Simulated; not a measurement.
# The cost of calculations on C4H9NSSe

C4H9NSSe (SMILES C=NCC([SeH])CS) has 16 atoms, and is taken here as neutral and with spin multiplicity 1. A run at the r²SCAN-D4/def2-SVP level (165 basis functions) took 2.7 s, on 4 threads of an Arm Neoverse V1. Every run below took under ten seconds.

Neighbour distances include: C–Se 2.00 Å, C–S 1.83 Å, C–N 1.25 to 1.43 Å, C–C 1.51 to 1.53 Å. Single points, run with an electronic-structure code. Each one ran with 4 threads of an Arm Neoverse V1.

| Method | Basis | Energy (hartree) | Wall time | Notes |
| --- | --- | --- | --- | --- |
| r²SCAN-D4 | def2-SVP (165 functions) | −3011.56825 | 2.7 s | no search from other starts |
| HF | STO-3G (61 functions) | −2975.27653 | 0.34 s |  |

No ratio is drawn from the two times, since the runs differ in settings.

The r²SCAN-D4/def2-SVP run was launched with `dft run input.yaml --threads 4 --pin off --max-ram 7830MiB --events-out events.jsonl --progress --plain --runs-dir runs`.

Times are wall-clock times, each measured once on a shared host, where other jobs can slow it. The program was a development build of December 2026, and later builds may differ in speed. Unless noted, its times include a search for a lower state from other starts. Results belong to these settings; their convergence is not shown here.
